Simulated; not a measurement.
# What r²SCAN and MP2 cost for C2H2F2O

C2H2F2O (SMILES O[CH+][C](F)F) has 7 atoms, and is taken here with a charge of +1 and with spin multiplicity 2. A run at the MP2/def2-TZVPP level (183 basis functions) needed 5.7 s, on 1 thread of an Intel Xeon Platinum 8488C (Sapphire Rapids). Every run below took under a minute.

Neighbour distances include: C–F 1.28 Å, C–O 1.30 Å, C–C 1.41 Å, O–H 0.98 Å. Single points, computed with an electronic-structure code. Settings: unrestricted. Each one ran with 1 thread of an Intel Xeon Platinum 8488C (Sapphire Rapids).
- PBE0 (def2-TZVPD, 212 functions; also forces): 9.9 s; energy −351.75280 hartree
- MP2 (def2-TZVPP, 183 functions; 5 frozen orbitals): 5.7 s; energy −351.45692 hartree, correlation energy −1.00437 hartree
- CCSD(T) (def2-SVP, 80 functions; 5 frozen orbitals): 18 s; energy −350.84291 hartree, correlation energy −0.82795 hartree

No ratio to PBE0/def2-TZVPD is drawn for MP2/def2-TZVPP or CCSD(T)/def2-SVP, since the runs differ in settings.

Another geometry was used too. Neighbour distances include: C–F 1.28 Å, C–O 1.28 Å, C–C 1.41 Å, O–H 0.98 Å. Single point, computed with an electronic-structure code. Settings: def2-SVP (80 functions); unrestricted; no search from other starts. r²SCAN-D4 took 2.4 s on 1 thread of an Intel Xeon Platinum 8488C (Sapphire Rapids). Result: energy −351.52594 hartree.

The MP2/def2-TZVPP run was launched with `dft run input.yaml --threads 1 --pin off --max-ram 2610MiB --events-out events.jsonl --progress --plain --runs-dir runs`.

Each time is the wall time of a single run on a host shared with other jobs, which makes it rough. The times of the program are those of a development build of December 2026. Unless noted, its times include a search for a lower state from other starts. The results hold for the settings shown, and need not be converged.
